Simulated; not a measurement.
# K2Ru4Al at 2 levels of theory: results, times and hardware

The system is a crystal of composition K2Ru4Al. A run at the r²SCAN level (7 atoms, 8×8×4 k mesh) finished in 79 s, on 1 thread of an Arm Neoverse V1. Every run below took under five minutes.

Cell: 7 atoms, space group P4mm, edges of 4.568, 4.568 and 7.597 Å, angles of 90°, 22.64 Å³ per atom. Single points with forces and stress, run with an electronic-structure code. Settings: no spin polarisation. Hardware for each run: 1 thread of an Arm Neoverse V1.
- PBE (plane waves to 420 eV with PAW; 6×6×4 mesh): 25 s; no gap, pressure 0.0 GPa, largest force 0.190 eV/Å
- r²SCAN (plane waves to 500 eV with PAW; 8×8×4 mesh): 79 s; no gap, pressure −2.3 GPa, largest force 0.432 eV/Å

No ratio is drawn from the two times, since the runs differ in settings.

The r²SCAN run was launched with `dft run input.yaml --threads 1 --pin off --max-ram 2560MiB --backend cpu --events-out ev --progress --plain --runs-dir out`.

Times are wall-clock times, each measured once on a shared host, where other jobs can slow it. The program was a development build of December 2026, and later builds may differ in speed. Results belong to these settings; their convergence is not shown here.
